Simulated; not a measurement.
The cost of calculations on C3H2FO

C3H2FO (SMILES [CH-]=CC(=O)F) has 7 atoms, and is taken here with a charge of −1 and with spin multiplicity 1. A run at the r²SCAN-D4/def2-SVPD level (122 basis functions) took 3.6 s, on 2 threads of an Intel Xeon at 2.5 GHz (Skylake/Cascade Lake). Every run below took under ten seconds.

Neighbour distances: C–F 1.48 Å, C–O 1.20 Å, C–C 1.38 to 1.40 Å, C–H 1.09 to 1.12 Å. Single points, run with an electronic-structure code. Each one ran with 2 threads of an Intel Xeon at 2.5 GHz (Skylake/Cascade Lake).

Method     Basis                      Energy (hartree)  HOMO–LUMO gap (eV)  Wall time  Notes
r²SCAN-D4  def2-SVPD (122 functions)  −290.20348        2.18                3.6 s      no search from other starts
HF         STO-3G (27 functions)      −284.97910        –                   0.71 s

No cost ratio is given, since the runs differ in settings. The highest filled level lies above zero in at least one run, where the extra charge is then held only by the finite basis.

The r²SCAN-D4/def2-SVPD run was launched with:
    dft run input.yaml --threads 2 --pin off --max-ram 4350MiB --events-out events.jsonl --progress --plain --runs-dir runs

Each time is the wall time of a single run on a host shared with other jobs, which makes it rough. The times of the program are those of a development build of December 2026. Unless noted, its times include a search for a lower state from other starts. The results hold for the settings shown, and need not be converged.
